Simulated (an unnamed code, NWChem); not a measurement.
# The cost of calculations on CH2GaNO

CH2GaNO (SMILES N#C[O][GaH2]) has 6 atoms, and is taken here as neutral and with spin multiplicity 1. A run at the CCSD(T)/def2-TZVPP level (169 basis functions) needed 43 s in the unnamed code, on 2 threads of an Arm Neoverse V2.

Neighbour distances: Ga–O 1.85 Å, C–O 1.27 Å, C–N 1.16 Å, Ga–H 1.55 Å. Single points, run with the unnamed code. Each run used 2 threads of an Arm Neoverse V2.

| Method | Basis | Energy (hartree) | Correlation energy (hartree) | HOMO–LUMO gap (eV) | Dipole (D) | Wall time | Notes |
| --- | --- | --- | --- | --- | --- | --- | --- |
| LDA | def2-TZVPP (169 functions) | −2089.82859 | – | 3.67 | – | 0.85 s |  |
| revPBE-D4 | def2-TZVPP (169 functions) | −2094.01595 | – | 3.72 | – | 1.4 s |  |
| B97M-V | def2-TZVPP (169 functions) | −2093.79424 | – | 4.00 | – | 6.0 s |  |
| r²SCAN-D4 | def2-TZVPP (169 functions) | −2094.09274 | – | 4.22 | 5.84 | 3.6 s | also forces |
| BHLYP-D4 | def2-TZVPP (169 functions) | −2094.07829 | – | 7.79 | – | 2.1 s |  |
| HSE06-D4 | def2-TZVPP (169 functions) | −2093.73991 | – | 5.06 | – | 2.2 s |  |
| PBE0-D4 | def2-TZVPP (169 functions) | −2093.74861 | – | 5.83 | – | 2.1 s |  |
| PBE-QIDH | def2-TZVPP (169 functions) | −2093.38240 | – | – | – | 3.8 s | 12 frozen orbitals |
| MP2 | def2-QZVPP (320 functions) | −2092.78778 | −1.08032 | – | – | 12 s | 12 frozen orbitals |
| RPA@PBE | def2-TZVPP (169 functions) | −2092.81146 | −1.21929 | – | – | 3.8 s | 12 frozen orbitals |
| CCSD(T) | def2-TZVPP (169 functions) | −2092.48987 | −0.83055 | – | – | 43 s | 12 frozen orbitals |

With matching settings and hardware, PBE-QIDH/def2-TZVPP took about 2.6 times as long as revPBE-D4/def2-TZVPP, RPA@PBE/def2-TZVPP about 2.6 times and CCSD(T)/def2-TZVPP about 29 times. No ratio to revPBE-D4/def2-TZVPP is drawn for r²SCAN-D4/def2-TZVPP or MP2/def2-QZVPP, since the runs differ in settings.

Another geometry was used too. Neighbour distances: Ga–O 1.75 Å, C–O 1.26 Å, C–N 1.14 Å, Ga–H 1.54 Å. Single points with forces, run with NWChem 7.3.0.

| Method | Basis | Energy (hartree) | Correlation energy (hartree) | HOMO–LUMO gap (eV) | Dipole (D) | Notes |
| --- | --- | --- | --- | --- | --- | --- |
| BP86 | def2-SVP (84 functions) | −2093.99608 | – | – | 5.39 |  |
| B3LYP | 6-31G* (78 functions) | −2093.86523 | – | 5.20 | 5.64 |  |
| MP2 | 6-31G* (78 functions) | −2091.96667 | −0.67984 | – | – | 12 frozen orbitals |

No ratio to BP86/def2-SVP is drawn for B3LYP/6-31G* or MP2/6-31G*, since the runs differ in hardware or settings.

The CCSD(T)/def2-TZVPP run was launched with `dft run in.yaml --threads 2 --pin off --events-out ev --progress --plain --max-ram 4352MiB`.

Each time is the wall time of a single run on a shared host, where other jobs can slow it. The unnamed code was a development build of December 2026, and later builds may differ in speed. Unless noted, its times include a search for a lower state from other starts. The results hold for the settings shown, and need not be converged.
